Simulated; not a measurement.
The cost of calculations on MgB2NH2Cl

MgB2NH2Cl (SMILES B=N[BH][Mg][Cl]) has 7 atoms, and is taken here as neutral and with spin multiplicity 1. A run at the r²SCAN-D4/def2-SVP level (88 basis functions) took 6.3 s, on 1 thread of an AMD EPYC (Zen 3). Every run below took under ten seconds.

Neighbour distances: Mg–Cl 2.16 Å, Mg–B 2.08 Å, B–N 1.26 to 1.38 Å, B–H 1.14 to 1.18 Å. Single points, run with an electronic-structure code. Each one ran with 1 thread of an AMD EPYC (Zen 3).

Method     Basis                    Energy (hartree)  Wall time  Notes
r²SCAN-D4  def2-SVP (88 functions)  −765.58968        6.3 s      no search from other starts
HF         STO-3G (35 functions)    −755.48000        1.3 s

No cost ratio is given, since the runs differ in settings.

The r²SCAN-D4/def2-SVP run was launched with:
    dft run input.yaml --threads 1 --pin off --max-ram 2610MiB --events-out events.jsonl --progress --plain --runs-dir runs

Each time is the wall time of a single run on a host shared with other jobs, which makes it rough. The times of the program are those of a development build of December 2026. Unless noted, its times include a search for a lower state from other starts. Results belong to these settings; their convergence is not shown here.
